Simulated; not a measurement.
The cost of calculations on B2SiH5SOCl

B2SiH5SOCl has 11 atoms, and is taken here as neutral and with spin multiplicity 1. A run at the CCSD(T)/def2-TZVPP level (289 basis functions) finished in 66 s, on 4 threads of an Intel Xeon 6975P-C (Granite Rapids). Every run below took under five minutes.

Neighbour distances include: Si–Cl 2.03 Å, Si–S 2.26 Å, Si–O 1.63 Å, B–S 2.10 Å. Single points, computed with an electronic-structure code. Each one ran with 4 threads of an Intel Xeon 6975P-C (Granite Rapids).

Method     Basis                       Energy (hartree)  Correlation energy (hartree)  HOMO–LUMO gap (eV)  Dipole (D)  Wall time  Notes
LDA        def2-TZVPP (289 functions)  −1270.88969       –                             4.05                –           1.2 s
revPBE-D4  def2-TZVPP (289 functions)  −1275.80109       –                             4.27                –           1.7 s
B97M-V     def2-TZVPP (289 functions)  −1275.74057       –                             4.75                –           6.0 s
r²SCAN-D4  def2-TZVPP (289 functions)  −1275.88089       –                             4.80                1.49        3.2 s      also forces
HSE06-D4   def2-TZVPP (289 functions)  −1275.44543       –                             5.52                –           3.0 s
PBE0-D4    def2-TZVPP (289 functions)  −1275.47487       –                             6.29                –           2.7 s
ωB97X-V    def2-TZVPP (289 functions)  −1275.81990       –                             10.66               –           6.0 s
B2PLYP     def2-TZVPP (289 functions)  −1275.55071       –                             –                   –           4.6 s      18 frozen orbitals
MP2        def2-QZVPP (531 functions)  −1274.36533       −1.00803                      –                   –           18 s       18 frozen orbitals
RPA@PBE    def2-TZVPP (289 functions)  −1274.81137       −1.56907                      –                   –           4.5 s      18 frozen orbitals
CCSD(T)    def2-TZVPP (289 functions)  −1274.35380       −1.03564                      –                   –           66 s       18 frozen orbitals

On like hardware and at like settings, B2PLYP/def2-TZVPP took about 3.8 times as long as LDA/def2-TZVPP, RPA@PBE/def2-TZVPP about 3.8 times and CCSD(T)/def2-TZVPP about 55 times. No ratio to LDA/def2-TZVPP is drawn for r²SCAN-D4/def2-TZVPP or MP2/def2-QZVPP, since the runs differ in settings.

The CCSD(T)/def2-TZVPP run was launched with:
    dft run in.yaml --threads 4 --pin off --events-out ev --progress --plain --max-ram 10444MiB

Times are wall-clock times, each measured once on a shared host, where other jobs can slow it. The times of the program are those of a development build of December 2026. Unless noted, its times include a search for a lower state from other starts. Results belong to these settings; their convergence is not shown here.
